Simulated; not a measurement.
# What r²SCAN and PBE0 cost for NSO2F

NSO2F has 5 atoms, and is taken here with a charge of +1 and with spin multiplicity 2. A run at the PBE0/def2-TZVPD level (203 basis functions) took 9.3 s, on 2 threads of an Arm Neoverse V1.

Neighbour distances: S–F 1.62 Å, S–O 1.39 Å, N–O 1.12 Å. No bond of normal length joins SOF and NO, which come within 2.22 Å. Single points, computed with an electronic-structure code. Settings: unrestricted. Hardware for each run: 1 thread of an Arm Neoverse V1.
- r²SCAN-D4 (def2-SVP, 74 functions; no search from other starts): 3.9 s; energy −702.23184 hartree
- HF (STO-3G, 29 functions): 1.8 s; energy −692.18138 hartree

No ratio is drawn from the two times, since the runs differ in settings. ⟨S²⟩ of the unrestricted determinant reaches 1.15, against 0.75 for a pure spin state.

Another geometry was used too. Neighbour distances: S–F 1.68 Å, S–O 1.47 Å, N–O 1.14 Å. No bond of normal length joins SOF and NO, which come within 2.22 Å. Single point, run with an electronic-structure code. Settings: def2-TZVPD (203 functions); unrestricted. PBE0 took 9.3 s on 2 threads of an Arm Neoverse V1. Result: energy −702.47441 hartree.

The PBE0/def2-TZVPD run was launched with `dft run input.yaml --threads 2 --pin off --max-ram 4350MiB --events-out events.jsonl --progress --plain --runs-dir runs`.

Each time is the wall time of a single run on a host shared with other jobs, which makes it rough. The times of the program are those of a development build of December 2026. Unless noted, its times include a search for a lower state from other starts. The results hold for the settings shown, and need not be converged.
